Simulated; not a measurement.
# C2H7GeLi at 2 levels of theory: results, times and hardware

C2H7GeLi has 11 atoms, and is taken here as neutral and with spin multiplicity 1. A run at the r²SCAN-D4/def2-SVP level (104 basis functions) finished in 2.6 s, on 2 threads of an Arm Neoverse V1. Every run below took under ten seconds.

Neighbour distances include: Ge–C 2.02 to 2.03 Å, Li–Ge 2.84 Å, Li–C 2.33 to 2.34 Å, C–H 1.09 to 1.10 Å. Single points, run with an electronic-structure code. Hardware for each run: 2 threads of an Arm Neoverse V1.

| Method | Basis | Energy (hartree) | Wall time | Notes |
| --- | --- | --- | --- | --- |
| r²SCAN-D4 | def2-SVP (104 functions) | −2164.47079 | 2.6 s | no search from other starts |
| HF | STO-3G (40 functions) | −2137.89446 | 0.20 s |  |

No ratio is drawn from the two times, since the runs differ in settings.

The r²SCAN-D4/def2-SVP run was launched with `dft run input.yaml --threads 2 --pin off --max-ram 4350MiB --events-out events.jsonl --progress --plain --runs-dir runs`.

Each time is the wall time of a single run on a shared host, where other jobs can slow it. The times of the program are those of a development build of December 2026. Unless noted, its times include a search for a lower state from other starts. The results hold for the settings shown, and need not be converged.
